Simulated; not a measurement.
# What revPBE and PBE0 cost for SiN2H4F2

SiN2H4F2 has 9 atoms, and is taken here with a charge of −1 and with spin multiplicity 2. A run at the PBE0/def2-TZVPD level (233 basis functions) needed 35 s, on 1 thread of an AMD EPYC (Zen 3). Every run below took under a minute.

Neighbour distances: Si–F 1.62 Å, Si–N 1.69 Å, N–H 1.01 Å. Single point, run with an electronic-structure code. Settings: def2-TZVPD (233 functions); unrestricted; no search from other starts. PBE0 took 35 s on 1 thread of an AMD EPYC (Zen 3). Result: energy −600.99136 hartree.

Another geometry was used too. Neighbour distances: Si–F 1.59 Å, Si–N 1.68 Å, N–H 1.01 Å. Single point, computed with an electronic-structure code. Settings: def2-TZVP (185 functions); unrestricted; density fitting. revPBE took 17 s on 4 threads of an AMD EPYC. Result: energy −601.21280 hartree.

The PBE0/def2-TZVPD run was launched with `dft run input.yaml --threads 1 --pin off --max-ram 2610MiB --events-out events.jsonl --progress --plain --runs-dir runs`.

Each time is the wall time of a single run on a shared host, where other jobs can slow it. The program was a development build of December 2026, and later builds may differ in speed. Unless noted, its times include a search for a lower state from other starts. The results hold for the settings shown, and need not be converged.
